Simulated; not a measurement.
# AlGeSiNH: results and run times by method

AlGeSiNH (SMILES [AlH][N]1[Si][Ge]1) has 5 atoms, and is taken here as neutral and with spin multiplicity 2. A run at the r²SCAN-D4/def2-SVP level (87 basis functions) took 11 s, on 1 thread of an AMD EPYC 7R43 (Zen 3). Every run below took under a minute.

Neighbour distances include: Ge–Si 2.38 Å, Ge–N 1.86 Å, Si–N 1.77 Å, Al–N 1.81 Å. Single points, computed with an electronic-structure code. Settings: unrestricted. Each one ran with 1 thread of an AMD EPYC 7R43 (Zen 3).

| Method | Basis | Energy (hartree) | Wall time | Notes |
| --- | --- | --- | --- | --- |
| r²SCAN-D4 | def2-SVP (87 functions) | −2663.67546 | 11 s | no search from other starts |
| HF | STO-3G (42 functions) | −2630.59683 | 3.9 s |  |

No ratio is drawn from the two times, since the runs differ in settings.

The r²SCAN-D4/def2-SVP run was launched with `dft run input.yaml --threads 1 --pin off --max-ram 2610MiB --events-out events.jsonl --progress --plain --runs-dir runs`.

Each time is the wall time of a single run on a host shared with other jobs, which makes it rough. The program was a development build of December 2026, and later builds may differ in speed. Unless noted, its times include a search for a lower state from other starts. The results hold for the settings shown, and need not be converged.
